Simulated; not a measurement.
# Timings for CH3FS2: LDA, CCSD(T) and more

CH3FS2 (SMILES FC(S)S) has 7 atoms, and is taken here as neutral and with spin multiplicity 1. A run at the CCSD(T)/def2-TZVPP level (188 basis functions) took 66 s, on 2 threads of an Arm Neoverse V1. Every run below took under five minutes.

Neighbour distances: C–S 1.79 to 1.82 Å, C–F 1.37 Å, S–H 1.34 to 1.35 Å, C–H 1.09 Å. Single points, run with an electronic-structure code. Hardware for each run: 2 threads of an Arm Neoverse V1.

| Method | Basis | Energy (hartree) | Correlation energy (hartree) | HOMO–LUMO gap (eV) | Dipole (D) | Wall time | Notes |
| --- | --- | --- | --- | --- | --- | --- | --- |
| LDA | def2-TZVPP (188 functions) | −932.46668 | – | 4.77 | – | 1.3 s |  |
| revPBE-D4 | def2-TZVPP (188 functions) | −936.03577 | – | 4.88 | – | 2.3 s |  |
| B97M-V | def2-TZVPP (188 functions) | −935.96604 | – | 5.44 | – | 11 s |  |
| r²SCAN-D4 | def2-TZVPP (188 functions) | −936.08860 | – | 5.38 | 2.26 | 6.0 s | also forces |
| BHLYP-D4 | def2-TZVPP (188 functions) | −936.14366 | – | 9.19 | – | 3.3 s |  |
| HSE06-D4 | def2-TZVPP (188 functions) | −935.77052 | – | 6.30 | – | 3.6 s |  |
| PBE0-D4 | def2-TZVPP (188 functions) | −935.79176 | – | 7.09 | – | 3.3 s |  |
| B2PLYP | def2-TZVPP (188 functions) | −935.86205 | – | – | – | 6.0 s | 12 frozen orbitals |
| MP2 | def2-QZVPP (344 functions) | −935.04718 | −0.84040 | – | – | 18 s | 12 frozen orbitals |
| RPA@PBE | def2-TZVPP (188 functions) | −935.37900 | −1.25493 | – | – | 4.5 s | 12 frozen orbitals |
| CCSD(T) | def2-TZVPP (188 functions) | −935.02535 | −0.84746 | – | – | 66 s | 12 frozen orbitals |

At the same numerical settings on the same kind of machine, B2PLYP/def2-TZVPP took about 4.6 times as long as LDA/def2-TZVPP, RPA@PBE/def2-TZVPP about 3.5 times and CCSD(T)/def2-TZVPP about 50 times. No ratio to LDA/def2-TZVPP is drawn for r²SCAN-D4/def2-TZVPP or MP2/def2-QZVPP, since the runs differ in settings.

The CCSD(T)/def2-TZVPP run was launched with `dft run in.yaml --threads 2 --pin off --events-out ev --progress --plain --max-ram 4352MiB`.

Times are wall-clock times, each measured once on a host shared with other jobs, which makes it rough. The program was a development build of December 2026, and later builds may differ in speed. Unless noted, its times include a search for a lower state from other starts. Results belong to these settings; their convergence is not shown here.
